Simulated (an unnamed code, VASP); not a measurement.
# SrC2: PBEsol and r²SCAN

The system is a crystal of composition SrC2. A relaxation of cell and atoms at the r²SCAN+rVV10 level (6 atoms, 12×12×2 k mesh) took 4.6 min in the unnamed code, on 2 threads of an AMD EPYC 7R13 (Zen 3).

Starting cell: 6 atoms, space group P-3m1, edges of 2.857, 2.857 and 17.565 Å, angles of 90°, 90° and 120°, 20.70 Å³ per atom. Relaxation of cell and atoms, computed with the unnamed code. Settings: plane waves to 500 eV with PAW; a 12×12×2 k mesh; no spin polarisation. r²SCAN+rVV10 took 4.6 min on 2 threads of an AMD EPYC 7R13 (Zen 3). Result: relaxed volume 10.98 Å³/atom, no gap.

The cell is the same as at the start above. Single point with forces and stress, computed with VASP 6.6.1. Settings: plane waves to 600 eV with PAW (C, Sr_sv); a 9×9×2 k mesh; no spin polarisation; PBEsol. Result: no gap, largest force 0.081 eV/Å.

The r²SCAN+rVV10 run was launched with `dft run input.yaml --threads 2 --pin off --max-ram 20275MiB --backend cpu --events-out ev --progress --plain --runs-dir out`.

Each time is the wall time of a single run on a shared host, where other jobs can slow it. The unnamed code was a development build of December 2026, and later builds may differ in speed. The results hold for the settings shown, and need not be converged.
